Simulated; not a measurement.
# What LDA and CCSD(T) cost for VN2H5O2

VN2H5O2 (SMILES [NH]=[V]([NH2])([OH])[OH]) has 10 atoms, and is taken here as neutral and with spin multiplicity 1. A run at the CCSD(T)/def2-TZVPP level (258 basis functions) needed 6.1 min, on 4 threads of an Arm Neoverse V2.

Neighbour distances: V–O 1.78 Å, V–N 1.61 to 1.83 Å, O–H 0.96 Å, N–H 1.01 Å. Single points, computed with an electronic-structure code. Hardware for each run: 4 threads of an Arm Neoverse V2.

| Method | Basis | Energy (hartree) | Correlation energy (hartree) | HOMO–LUMO gap (eV) | Dipole (D) | Wall time | Notes |
| --- | --- | --- | --- | --- | --- | --- | --- |
| LDA | def2-TZVPP (258 functions) | −1203.14105 | – | 3.54 | – | 1.6 s |  |
| RPBE-D4 | def2-TZVPP (258 functions) | −1207.20288 | – | – | – | 2.7 s |  |
| B97M-V | def2-TZVPP (258 functions) | −1206.91488 | – | 3.91 | – | 11 s |  |
| r²SCAN-D4 | def2-TZVPP (258 functions) | −1207.07337 | – | 3.88 | 2.30 | 6.0 s | also forces |
| HSE06-D4 | def2-TZVPP (258 functions) | −1206.68136 | – | 5.07 | – | 3.9 s |  |
| PBE0-D4 | def2-TZVPP (258 functions) | −1206.70172 | – | 5.86 | – | 3.7 s |  |
| r²SCANh-D4 | def2-TZVPP (258 functions) | −1207.02379 | – | 4.76 | – | 6.0 s |  |
| B2PLYP | def2-TZVPP (258 functions) | −1206.88731 | – | – | – | 10 s | 9 frozen orbitals |
| MP2 | def2-QZVPP (471 functions) | −1206.22549 | −1.69094 | – | – | 32 s | 9 frozen orbitals |
| RPA@PBE | def2-TZVPP (258 functions) | −1206.66842 | −2.27615 | – | – | 11 s | 9 frozen orbitals |
| CCSD(T) | def2-TZVPP (258 functions) | −1206.10147 | −1.59633 | – | – | 6.1 min | 9 frozen orbitals |

At the same numerical settings on the same kind of machine, B2PLYP/def2-TZVPP took about 6.3 times as long as LDA/def2-TZVPP, RPA@PBE/def2-TZVPP about 6.6 times and CCSD(T)/def2-TZVPP about 230 times. No ratio to LDA/def2-TZVPP is drawn for r²SCAN-D4/def2-TZVPP or MP2/def2-QZVPP, since the runs differ in settings.

The CCSD(T)/def2-TZVPP run was launched with `dft run in.yaml --threads 4 --pin off --events-out ev --progress --plain --max-ram 10444MiB`.

Each time is the wall time of a single run on a host shared with other jobs, which makes it rough. The times of the program are those of a development build of December 2026. Unless noted, its times include a search for a lower state from other starts. The results hold for the settings shown, and need not be converged.
